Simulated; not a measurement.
The cost of calculations on CH8AlGeN

CH8AlGeN (SMILES [CH3][AlH][GeH2][NH2]) has 12 atoms, and is taken here as neutral and with spin multiplicity 1. A run at the CCSD(T)/def2-TZVPP level (264 basis functions) took 4.0 min, on 4 threads of an Arm Neoverse V2. Every run below took under five minutes.

Neighbour distances include: Al–Ge 2.50 Å, Ge–N 1.87 Å, Al–C 1.95 Å, Ge–H 1.55 Å. Single points, run with an electronic-structure code. Hardware for each run: 4 threads of an Arm Neoverse V2.

Method      Basis                       Energy (hartree)  Correlation energy (hartree)  HOMO–LUMO gap (eV)  Dipole (D)  Wall time  Notes
LDA         def2-TZVPP (264 functions)  −2412.06707       –                             2.71                –           1.6 s
revPBE-D4   def2-TZVPP (264 functions)  −2416.93452       –                             2.86                –           2.5 s
B97M-V      def2-TZVPP (264 functions)  −2416.70656       –                             3.26                –           12 s
r²SCAN-D4   def2-TZVPP (264 functions)  −2417.06363       –                             3.29                2.12        6.0 s      also forces
HSE06-D4    def2-TZVPP (264 functions)  −2416.65690       –                             3.97                –           4.4 s
PBE0-D4     def2-TZVPP (264 functions)  −2416.66886       –                             4.73                –           4.0 s
r²SCAN0-D4  def2-TZVPP (264 functions)  −2417.03033       –                             5.02                –           7.0 s
B2PLYP      def2-TZVPP (264 functions)  −2416.58297       –                             –                   –           7.0 s      16 frozen orbitals
MP2         def2-QZVPP (513 functions)  −2415.40255       −1.03561                      –                   –           32 s       16 frozen orbitals
RPA@PBE     def2-TZVPP (264 functions)  −2415.49880       −1.24811                      –                   –           10 s       16 frozen orbitals
CCSD(T)     def2-TZVPP (264 functions)  −2415.12469       −0.81165                      –                   –           4.0 min    16 frozen orbitals

With matching settings and hardware, B2PLYP/def2-TZVPP took about 4.5 times as long as LDA/def2-TZVPP, RPA@PBE/def2-TZVPP about 6.5 times and CCSD(T)/def2-TZVPP about 160 times. No ratio to LDA/def2-TZVPP is drawn for r²SCAN-D4/def2-TZVPP or MP2/def2-QZVPP, since the runs differ in settings.

The CCSD(T)/def2-TZVPP run was launched with:
    dft run in.yaml --threads 4 --pin off --events-out ev --progress --plain --max-ram 10444MiB

Times are wall-clock times, each measured once on a shared host, where other jobs can slow it. The times of the program are those of a development build of December 2026. Unless noted, its times include a search for a lower state from other starts. The results hold for the settings shown, and need not be converged.
